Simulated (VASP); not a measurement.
# Timings for CeCr3: LDA and r²SCAN

The system is a crystal of composition CeCr3. A run at the r²SCAN level (4 atoms, 5×5×5 k mesh) took 7.9 min in VASP, with 1 MPI rank on an Intel Xeon (Emerald Rapids).

Cell: 4 atoms, space group Fm-3m, edges of 4.973 Å, angles of 60°, 21.74 Å³ per atom. Single points, run with VASP 6.6.1. Settings: a 5×5×5 k mesh; no spin polarisation.

| Method | Basis | Gap (eV) | Pressure (GPa) | Wall time | Hardware |
| --- | --- | --- | --- | --- | --- |
| LDA | PAW (Ce, Cr_pv), 500 eV | none | −32.1 | 3.6 min | 1 MPI rank, AMD EPYC (Zen 3) |
| r²SCAN | PAW (Ce, Cr_pv), 800 eV | none | −28.6 | 7.9 min | 1 MPI rank, Intel Xeon (Emerald Rapids) |

No cost ratio is given, since the runs differ in hardware and settings. The time of r²SCAN includes a first step with PBE, which took 2.7 min.

Each step of the r²SCAN run was launched with `mpirun -np 1 vasp_std > vasp.out`.

Times are wall-clock times, each measured once on a host shared with other jobs, which makes it rough. Results belong to these settings; their convergence is not shown here.
